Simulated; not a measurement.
# How long does r²SCAN take for CrSe2?

The system is a crystal of composition CrSe2. A relaxation of cell and atoms at the r²SCAN level (3 atoms, 14×14×4 k mesh) needed 25 min, on 1 thread of an Arm Neoverse V1.

Starting cell: 3 atoms, space group C2/m, edges of 3.573, 3.573 and 11.472 Å, angles of 94.5°, 94.5° and 60.6°, 42.36 Å³ per atom. Relaxations of cell and atoms, run with an electronic-structure code. Further output: populations. Settings: a 14×14×4 k mesh; spin-polarised.

| Method | Basis | Relaxed volume (Å³/atom) | Gap (eV) | Net moment (μB) | Wall time | Hardware | Notes |
| --- | --- | --- | --- | --- | --- | --- | --- |
| PBE-D3(BJ) | PAW, 420 eV | 19.60 | none | 2.17 | 23 min | 1 thread, AMD EPYC 9R45 (Zen 5) |  |
| r²SCAN | PAW, 500 eV | 39.30 | none | 2.27 | 25 min | 1 thread, Arm Neoverse V1 | also fields on a grid |

No cost ratio is given, since the runs differ in hardware and settings.

The r²SCAN run was launched with `dft run input.yaml --threads 1 --pin off --max-ram 2560MiB --backend cpu --events-out ev --progress --plain --runs-dir out`.

Times are wall-clock times, each measured once on a host shared with other jobs, which makes it rough. The times of the program are those of a development build of December 2026. With spin, its times can include a search for a lower state. Some runs may not have reached the lowest state. Results belong to these settings; their convergence is not shown here.
